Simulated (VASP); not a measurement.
# Timings for Sr2BN2Cl: PBE and r²SCAN

The system is a periodic cell of composition Sr2BN2Cl. A run at the r²SCAN level (24 atoms, 3×7×3 k mesh) needed 18 min in VASP, with 4 MPI ranks on an Intel Xeon Platinum 8488C (Sapphire Rapids).

Cell: 24 atoms, space group Pnma, edges of 12.540, 4.203 and 9.281 Å, angles of 90°, 20.38 Å³ per atom. Single points with forces, stress and field gradients, run with VASP 6.6.1. Settings: a 3×7×3 k mesh; no spin polarisation.

| Method | Basis | Gap (eV) | Pressure (GPa) | Largest force (eV/Å) | Wall time | Hardware |
| --- | --- | --- | --- | --- | --- | --- |
| PBE | PAW (B, Cl, N, Sr_sv), 520 eV | 2.76 | 0.0 | 0.025 | 3.1 min | 1 × NVIDIA H100 + 4 MPI ranks, AMD EPYC 7R13 (Zen 3) |
| r²SCAN | PAW (B, Cl, N, Sr_sv), 580 eV | 3.17 | −1.3 | 0.374 | 18 min | 4 MPI ranks, Intel Xeon Platinum 8488C (Sapphire Rapids) |

No cost ratio is given, since the runs differ in hardware and settings. The time of r²SCAN includes a first step with PBE, which took 6.0 min. A busy host probably lengthened the run of PBE.

Each step of the r²SCAN run was launched with `mpirun -np 4 vasp_std > vasp.out`.

Each time is the wall time of a single run on a shared host, where other jobs can slow it. Other jobs may have used the GPU too. Gaps are read on the k mesh, which can miss the band edges. The results hold for the settings shown, and need not be converged.
